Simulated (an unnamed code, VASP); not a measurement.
# What r²SCAN cost for Ru19Pt

The system is a slab of composition Ru19Pt. A relaxation of the atoms at the r²SCAN+rVV10 level (20 atoms, 9×9×1 k mesh) needed 6.6 min in the unnamed code, on 4 threads of an Intel Xeon Platinum 8259CL (Cascade Lake).

Starting cell: 20 atoms, edges of 5.392, 5.392 and 20.519 Å, angles of 90°, 90° and 120°. Relaxation of the atoms, run with the unnamed code. Further output: fields on a grid. Settings: plane waves to 500 eV with PAW (an earlier set); a 9×9×1 k mesh; no spin polarisation. r²SCAN+rVV10 took 6.6 min on 4 threads of an Intel Xeon Platinum 8259CL (Cascade Lake). Result: no gap.

Another structure of this composition: 20 atoms, edges of 5.440, 5.440 and 20.594 Å, angles of 90°, 90° and 120°. Single point with forces and stress, run with VASP 6.6.1. Settings: plane waves to 400 eV with PAW (Pt, Ru_pv); a 9×9×1 k mesh; no spin polarisation; PBE-D3(BJ). Result: no gap, largest force 0.203 eV/Å.

The r²SCAN+rVV10 run was launched with `dft run input.yaml --threads 4 --pin off --max-ram 10240MiB --backend cpu --events-out ev --progress --plain --runs-dir out`.

Each time is the wall time of a single run on a shared host, where other jobs can slow it. The times of the unnamed code are those of a development build of December 2026. The results hold for the settings shown, and need not be converged.
